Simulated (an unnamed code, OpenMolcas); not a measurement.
How long does CCSD(T) take for InH2O?

InH2O (SMILES [O][InH2]) has 4 atoms, and is taken here as neutral and with spin multiplicity 2. A run at the CCSD(T)/def2-TZVPP level (109 basis functions) took 94 s in the unnamed code, on 4 threads of an Arm Neoverse V2.

Neighbour distances: In–O 1.93 Å, In–H 1.72 to 1.80 Å. The geometry need not be a minimum. Single points with forces, run with the unnamed code. Settings: def2-TZVPP (109 functions); unrestricted; core potential. Each one ran with 4 threads of an Arm Neoverse V2.

Method     Energy (hartree)  Correlation energy (hartree)  Dipole (D)  Wall time  Notes
PBE-D4     −266.41118        –                             3.00        1.6 s
B97M-V     −266.47087        –                             2.85        4.4 s
r²SCAN-D4  −266.52308        –                             2.95        3.1 s
PBE0-D4    −266.40328        –                             2.98        2.3 s
ωB97M-V    −266.40216        –                             3.01        11 s
ωB97X-V    −266.43505        –                             3.01        11 s
CCSD(T)    −265.70494        −0.51743                      –           94 s       5 frozen orbitals

No ratio to PBE-D4 is drawn for the higher levels, because of different settings or searches for a lower state.

Another geometry was used too. Neighbour distances: In–O 1.84 Å, In–H 1.71 to 1.76 Å. Single points with forces, run with OpenMolcas 26.06. Settings: def2-SVP (50 functions); unrestricted; core potential. Hardware for each run: 1 thread of an Arm Neoverse V1.

Method  Energy (hartree)  Dipole (D)
BP86    −266.49347        2.62
TPSS    −266.31193        2.55
HF      −265.07026        3.01
PBE0    −266.28768        2.66

The CCSD(T)/def2-TZVPP run was launched with:
    dft run in.yaml --threads 4 --pin off --events-out ev --progress --plain --max-ram 5222MiB

Times are wall-clock times, each measured once on a shared host, where other jobs can slow it. The unnamed code was a development build of December 2026, and later builds may differ in speed. Unless noted, its times include a search for a lower state from other starts. The results hold for the settings shown, and need not be converged.
